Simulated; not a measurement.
# Sn2SiH3: results and run times by method

Sn2SiH3 (SMILES [SnH]#[Si][SnH2]) has 6 atoms, and is taken here as neutral and with spin multiplicity 2. A run at the r²SCAN-D4/def2-SVP level (85 basis functions) finished in 9.3 s, on 1 thread of an Intel Xeon Platinum 8259CL (Cascade Lake). Every run below took under a minute.

Neighbour distances: Sn–Si 2.55 to 2.62 Å, Sn–H 1.81 to 1.91 Å. Single points, run with an electronic-structure code. Settings: unrestricted. Each one ran with 1 thread of an Intel Xeon Platinum 8259CL (Cascade Lake).

| Method | Basis | Energy (hartree) | Wall time | Notes |
| --- | --- | --- | --- | --- |
| r²SCAN-D4 | def2-SVP (85 functions) | −719.83477 | 9.3 s | no search from other starts; core potential |
| HF | STO-3G (66 functions) | −12213.74866 | 29 s |  |

No ratio is drawn from the two times, since the runs differ in settings. ⟨S²⟩ of the unrestricted determinant reaches 1.06, against 0.75 for a pure spin state.

The r²SCAN-D4/def2-SVP run was launched with `dft run input.yaml --threads 1 --pin off --max-ram 2610MiB --events-out events.jsonl --progress --plain --runs-dir runs`.

Times are wall-clock times, each measured once on a shared host, where other jobs can slow it. The program was a development build of December 2026, and later builds may differ in speed. Unless noted, its times include a search for a lower state from other starts. Results belong to these settings; their convergence is not shown here.
